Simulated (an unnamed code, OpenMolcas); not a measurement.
# BHS: results and run times by method

BHS has 3 atoms, and is taken here with a charge of −1 and with spin multiplicity 2. A run at the CCSD(T)/ANO-L-VTZP level (78 basis functions) needed 21 s in OpenMolcas, on 1 thread of an Arm Neoverse V2.

Neighbour distances: B–S 1.60 Å, B–H 1.17 Å. Single point, run with OpenMolcas 26.06. Settings: ANO-L-VTZP (78 functions); restricted open-shell. CCSD(T) (6 frozen orbitals) took 21 s on 1 thread of an Arm Neoverse V2. Result: energy −423.09658 hartree.

Neighbour distances: B–S 1.60 Å, B–H 1.17 Å. Single point, run with the unnamed code. Settings: def2-TZVPD (92 functions); unrestricted; no search from other starts; PBE0. Result: energy −423.46599 hartree.

A busy host probably lengthened the run of PBE0.

The CCSD(T)/ANO-L-VTZP run was launched with `pymolcas job.input > job.log`.

Each time is the wall time of a single run on a host shared with other jobs, which makes it rough. The results hold for the settings shown, and need not be converged.
